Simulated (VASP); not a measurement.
# How long does r²SCAN take for NaLi2?

The system is a crystal of composition NaLi2. A run at the r²SCAN level (3 atoms, 15×15×6 k mesh) finished in 18 min in VASP, with 1 MPI rank on an Intel Xeon.

Cell: 3 atoms, space group P-3m1, edges of 3.347, 3.347 and 7.948 Å, angles of 90°, 90° and 120°, 25.71 Å³ per atom. Single points with forces and stress, computed with VASP 6.6.1. Settings: a 15×15×6 k mesh; no spin polarisation.

| Method | Basis | Gap (eV) | Pressure (GPa) | Largest force (eV/Å) | Wall time | Hardware | Notes |
| --- | --- | --- | --- | --- | --- | --- | --- |
| PBE | PAW (Li_sv, Na_pv), 520 eV | none | – | 0.001 | 2.8 min | 1 MPI rank, Intel Xeon Platinum 8375C (Ice Lake) | also fields on a grid |
| revPBE | PAW (Li_sv, Na_pv), 750 eV | none | 0.5 | 0.001 | 2.4 min | 1 MPI rank, Intel Xeon |  |
| r²SCAN | PAW (Li_sv, Na_pv), 830 eV | none | 0.3 | 0.034 | 18 min | 1 MPI rank, Intel Xeon |  |

No ratio to PBE is drawn for r²SCAN, since the runs differ in hardware and settings. The time of r²SCAN includes a first step with PBE, which took 2.6 min. A busy host probably lengthened the run of PBE.

Each step of the r²SCAN run was launched with `mpirun -np 1 vasp_std > vasp.out`.

Each time is the wall time of a single run on a shared host, where other jobs can slow it. Results belong to these settings; their convergence is not shown here.
